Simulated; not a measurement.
# AlGeSiH3: results and run times by method

AlGeSiH3 (SMILES [AlH2-]1[SiH]=[Ge+]1) has 6 atoms, and is taken here as neutral and with spin multiplicity 3, which need not be its ground state. A run at the r²SCAN-D4/def2-SVP level (83 basis functions) took 14 s, on 1 thread of an AMD EPYC (Zen 3). Every run below took under a minute.

Neighbour distances include: Ge–Si 2.34 Å, Al–Ge 2.53 Å, Al–Si 2.50 Å, Si–H 1.50 Å. Single points, computed with an electronic-structure code. Settings: unrestricted. Hardware for each run: 1 thread of an AMD EPYC (Zen 3).

| Method | Basis | Energy (hartree) | Wall time | Notes |
| --- | --- | --- | --- | --- |
| r²SCAN-D4 | def2-SVP (83 functions) | −2610.14477 | 14 s | no search from other starts |
| HF | STO-3G (39 functions) | −2577.95395 | 9.0 s |  |

No ratio is drawn from the two times, since the runs differ in settings. A busy host probably lengthened the run of HF/STO-3G.

The r²SCAN-D4/def2-SVP run was launched with `dft run input.yaml --threads 1 --pin off --max-ram 2610MiB --events-out events.jsonl --progress --plain --runs-dir runs`.

Each time is the wall time of a single run on a host shared with other jobs, which makes it rough. The times of the program are those of a development build of December 2026. Unless noted, its times include a search for a lower state from other starts. Results belong to these settings; their convergence is not shown here.
